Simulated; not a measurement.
# Sr3: results and run times by method

Sr3 has 3 atoms, and is taken here with a charge of −1 and with spin multiplicity 2. A run at the CCSD(T)/def2-TZVPPD level (120 basis functions) took 19 s, on 4 threads of an Arm Neoverse V2, building on an earlier run.

Neighbour distances: Sr–Sr 4.08 to 4.11 Å. Single points, computed with an electronic-structure code. Settings: unrestricted. Each one ran with 4 threads of an Arm Neoverse V2.

| Method | Basis | Energy (hartree) | Correlation energy (hartree) | Wall time | Notes |
| --- | --- | --- | --- | --- | --- |
| BLYP | def2-TZVPD (99 functions) | −92.00231 | – | 2.4 s | no search from other starts; core potential; started from an earlier run |
| PBE | def2-TZVPD (99 functions) | −92.11446 | – | 1.8 s | no search from other starts; core potential; started from an earlier run |
| r²SCAN | def2-TZVPD (99 functions) | −92.13668 | – | 6.5 s | no search from other starts; core potential; started from an earlier run |
| HF | STO-3G (66 functions) | −9297.07115 | – | 0.55 s | no search from other starts |
| BHLYP | def2-TZVPD (99 functions) | −91.92278 | – | 4.3 s | no search from other starts; core potential; started from an earlier run |
| r²SCAN0 | def2-TZVPD (99 functions) | −92.08255 | – | 13 s | no search from other starts; core potential; started from an earlier run |
| ωB97M-V | def2-TZVPD (99 functions) | −91.90787 | – | 22 s | no search from other starts; core potential; started from an earlier run |
| PBE0-DH | def2-SVP (69 functions) | −91.96164 | – | 9.5 s | no frozen orbitals; core potential; also forces |
| MP2 | def2-TZVPD (99 functions) | −91.53995 | −0.47148 | 0.65 s | no frozen orbitals; no search from other starts; core potential; started from an earlier run |
| RPA@PBE | def2-TZVPD (99 functions) | −91.85413 | −0.82625 | 2.5 s | no frozen orbitals; no search from other starts; core potential; started from an earlier run |
| CCSD(T) | def2-TZVPPD (120 functions) | −91.76305 | −0.69450 | 19 s | no frozen orbitals; no search from other starts; core potential; started from an earlier run |

No ratio to PBE/def2-TZVPD is drawn for the higher levels, because of different settings or a start from an earlier run. The highest filled level lies above zero in at least one run, where the extra charge is then held only by the finite basis. ⟨S²⟩ of the unrestricted determinant reaches 2.66, against 0.75 for a pure spin state. The T1 diagnostic reaches 0.091, so coupled cluster is less dependable here than usual.

The CCSD(T)/def2-TZVPPD run was launched with `dft run in.yaml --threads 4 --pin off --events-out ev --progress --plain --max-ram 3916MiB`.

Each time is the wall time of a single run on a host shared with other jobs, which makes it rough. The times of the program are those of a development build of December 2026. Unless noted, its times include a search for a lower state from other starts. Results belong to these settings; their convergence is not shown here.
